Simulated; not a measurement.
# C4H7FN2Si at 2 levels of theory: results, times and hardware

C4H7FN2Si (SMILES FCc1nccn1[SiH3]) has 15 atoms, and is taken here as neutral and with spin multiplicity 1. A run at the r²SCAN-D4/def2-SVP level (151 basis functions) took 1.8 s, on 4 threads of an Arm Neoverse V2.

Neighbour distances include: Si–N 1.76 Å, C–F 1.38 Å, C–N 1.30 to 1.37 Å, C–C 1.36 to 1.49 Å. Single points, run with an electronic-structure code. Hardware for each run: 4 threads of an Arm Neoverse V2.

| Method | Basis | Energy (hartree) | Wall time | Notes |
| --- | --- | --- | --- | --- |
| r²SCAN-D4 | def2-SVP (151 functions) | −654.89615 | 1.8 s | no search from other starts |
| HF | STO-3G (51 functions) | −644.82657 | 0.18 s |  |

No ratio is drawn from the two times, since the runs differ in settings.

The r²SCAN-D4/def2-SVP run was launched with `dft run input.yaml --threads 4 --pin off --max-ram 7830MiB --events-out events.jsonl --progress --plain --runs-dir runs`.

Each time is the wall time of a single run on a host shared with other jobs, which makes it rough. The times of the program are those of a development build of December 2026. Unless noted, its times include a search for a lower state from other starts. The results hold for the settings shown, and need not be converged.
